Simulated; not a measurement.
# Timings for LaZr2O2: PBE and r²SCAN

The system is a crystal of composition LaZr2O2. A run at the r²SCAN level (5 atoms, 12×12×12 k mesh) finished in 46 s, on 1 thread of an Intel Xeon 6975P-C (Granite Rapids).

Starting cell: 5 atoms, space group Immm, edges of 5.109 Å, angles of 130.4°, 114.7° and 86.2°, 17.63 Å³ per atom. Relaxation of cell and atoms, run with an electronic-structure code. Settings: plane waves to 420 eV with PAW; a 5×5×5 k mesh; no spin polarisation. PBE took 55 s on 1 thread of an Intel Xeon 6975P-C (Granite Rapids). Result: relaxed volume 31.36 Å³/atom, no gap.

Another cell: 5 atoms, space group Immm, edges of 6.212 Å, angles of 147.1°, 138.3° and 54.1°, 17.21 Å³ per atom. Single point with forces and stress, run with an electronic-structure code. Settings: plane waves to 500 eV with PAW; a 12×12×12 k mesh; no spin polarisation. r²SCAN took 46 s on 1 thread of an Intel Xeon 6975P-C (Granite Rapids). Result: no gap, pressure −1.1 GPa, largest force 0.025 eV/Å.

The r²SCAN run was launched with `dft run input.yaml --threads 1 --pin off --max-ram 2560MiB --backend cpu --events-out ev --progress --plain --runs-dir out`.

Times are wall-clock times, each measured once on a shared host, where other jobs can slow it. The program was a development build of December 2026, and later builds may differ in speed. The results hold for the settings shown, and need not be converged.
